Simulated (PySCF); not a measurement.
# How long does TPSSh take for OsH2O4?

OsH2O4 has 7 atoms, and is taken here as neutral and with spin multiplicity 1. A run at the TPSSh level (98 basis functions) took 6.8 s in PySCF, on 2 threads of an Intel Xeon Platinum 8488C (Sapphire Rapids), building on an earlier run.

Neighbour distances: Os–O 1.70 to 1.90 Å, O–H 0.98 Å. Single points with forces, run with PySCF 2.14.0. Settings: Os def2-SVP with ECP60, O def2-SVP, H def2-SVP (98 functions); density fitting; started from an earlier run. Each one ran with 2 threads of an Intel Xeon Platinum 8488C (Sapphire Rapids).

| Method | Energy (hartree) | HOMO–LUMO gap (eV) | Dipole (D) | Wall time |
| --- | --- | --- | --- | --- |
| PBE | −392.35610 | 1.90 | 2.94 | 5.4 s |
| revPBE | −392.59958 | 1.91 | 2.90 | 5.4 s |
| r²SCAN | −392.49220 | 2.15 | 3.00 | 7.3 s |
| TPSSh | −392.56120 | 3.01 | 2.95 | 6.8 s |

No ratio to PBE is drawn for r²SCAN or TPSSh, because of a start from an earlier run.

The TPSSh run was launched with `OMP_NUM_THREADS=2 python run.py`.

Times are wall-clock times, each measured once on a host shared with other jobs, which makes it rough. Results belong to these settings; their convergence is not shown here.
